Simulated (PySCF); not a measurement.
What HF and M06-HF cost for C3H2NSi

C3H2NSi (SMILES C#C[SiH-]C#N) has 7 atoms, and is taken here with a charge of −1 and with spin multiplicity 1. A run at the M06-HF/cc-pVDZ-F12 level (177 basis functions) took 53 s in PySCF, on 1 thread of an Arm Neoverse V2. Every run below took under a minute.

Neighbour distances include: Si–C 1.84 to 1.85 Å, C–N 1.16 Å, C–C 1.21 Å, Si–H 1.50 Å. The geometry need not be a minimum. Single points, run with PySCF 2.14.0. Each run used 1 thread of an Arm Neoverse V2.

Method  Basis                        Energy (hartree)  HOMO–LUMO gap (eV)  Wall time
HF      aug-pc-1 (137 functions)     −458.06131        5.68                5.1 s
M06-HF  cc-pVDZ-F12 (177 functions)  −459.78217        5.76                53 s

No ratio is drawn from the two times, since the runs differ in settings.

The M06-HF/cc-pVDZ-F12 run was launched with:
    OMP_NUM_THREADS=1 python calc.py

Each time is the wall time of a single run on a shared host, where other jobs can slow it. Results belong to these settings; their convergence is not shown here.
